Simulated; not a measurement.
WZn3F2: results and run times by method

The system is a crystal of composition WZn3F2. A run at the r²SCAN level (6 atoms, 12×12×4 k mesh) took 66 s, on 1 thread of an Intel Xeon Platinum 8259CL (Cascade Lake).

Cell: 6 atoms, space group P3m1, edges of 2.905, 2.905 and 12.204 Å, angles of 90°, 90° and 120°, 14.87 Å³ per atom. Single points with forces and stress, run with an electronic-structure code. Settings: a 12×12×4 k mesh; no spin polarisation. Hardware for each run: 1 thread of an Intel Xeon Platinum 8259CL (Cascade Lake).

Method  Basis        Gap (eV)  Pressure (GPa)  Largest force (eV/Å)  Wall time  Notes
PBE     PAW, 420 eV  none      0.0             0.001                 2.8 min    also bands on a path, DOS, Bader charges and populations
r²SCAN  PAW, 500 eV  none      −4.3            0.463                 66 s

No ratio is drawn from the two times, since the runs differ in settings.

The r²SCAN run was launched with:
    dft run input.yaml --threads 1 --pin off --max-ram 2560MiB --backend cpu --events-out ev --progress --plain --runs-dir out

Each time is the wall time of a single run on a host shared with other jobs, which makes it rough. The times of the program are those of a development build of December 2026. Results belong to these settings; their convergence is not shown here.
